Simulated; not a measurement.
# The cost of calculations on GaGeNH5Cl

GaGeNH5Cl has 9 atoms, and is taken here as neutral and with spin multiplicity 1. A run at the r²SCAN-D4/def2-SVP level (121 basis functions) needed 1.6 s, on 2 threads of an Intel Xeon 6975P-C (Granite Rapids). Every run below took under ten seconds.

Neighbour distances include: Ga–Ge 2.52 Å, Ga–Cl 2.12 Å, Ge–N 2.12 Å, Ge–H 1.62 Å. No bond of normal length joins GaGeNH4Cl and H, which come within 1.69 Å. Single points, computed with an electronic-structure code. Each run used 2 threads of an Intel Xeon 6975P-C (Granite Rapids).

| Method | Basis | Energy (hartree) | HOMO–LUMO gap (eV) | Wall time | Notes |
| --- | --- | --- | --- | --- | --- |
| r²SCAN-D4 | def2-SVP (121 functions) | −4519.09150 | 3.63 | 1.6 s | no search from other starts |
| HF | STO-3G (55 functions) | −4463.83624 | – | 0.64 s |  |

No cost ratio is given, since the runs differ in settings.

The r²SCAN-D4/def2-SVP run was launched with `dft run input.yaml --threads 2 --pin off --max-ram 4350MiB --events-out events.jsonl --progress --plain --runs-dir runs`.

Times are wall-clock times, each measured once on a shared host, where other jobs can slow it. The program was a development build of December 2026, and later builds may differ in speed. Unless noted, its times include a search for a lower state from other starts. The results hold for the settings shown, and need not be converged.
